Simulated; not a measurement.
# Timings for CH8AlBSi: PBE and B3LYP

CH8AlBSi (SMILES B[SiH2][AlH][CH3]) has 12 atoms, and is taken here as neutral and with spin multiplicity 1. A geometry optimisation at the B3LYP/def2-SVP level (104 basis functions) needed 89 s, on 2 threads of an Arm Neoverse V1. Every run below took under five minutes.

Neighbour distances at the start include: Al–Si 2.33 Å, B–Si 1.89 Å, Al–C 2.01 Å, Si–H 1.43 to 1.47 Å. Geometry optimisations, computed with an electronic-structure code. Settings: def2-SVP (104 functions). Hardware for each run: 2 threads of an Arm Neoverse V1.
- PBE-D4: 45 s; energy −599.03852 hartree, dipole 0.81 D
- B3LYP: 89 s; energy −599.47602 hartree, dipole 1.15 D

No ratio is drawn from the two times, since the runs differ in settings.

The B3LYP run was launched with `dft run input.yaml --threads 2 --pin off --max-ram 3072MiB --backend cpu --events-out ev --progress --plain --runs-dir out`.

Times are wall-clock times, each measured once on a shared host, where other jobs can slow it. The program was a development build of December 2026, and later builds may differ in speed. Unless noted, its times include a search for a lower state from other starts. Results belong to these settings; their convergence is not shown here.
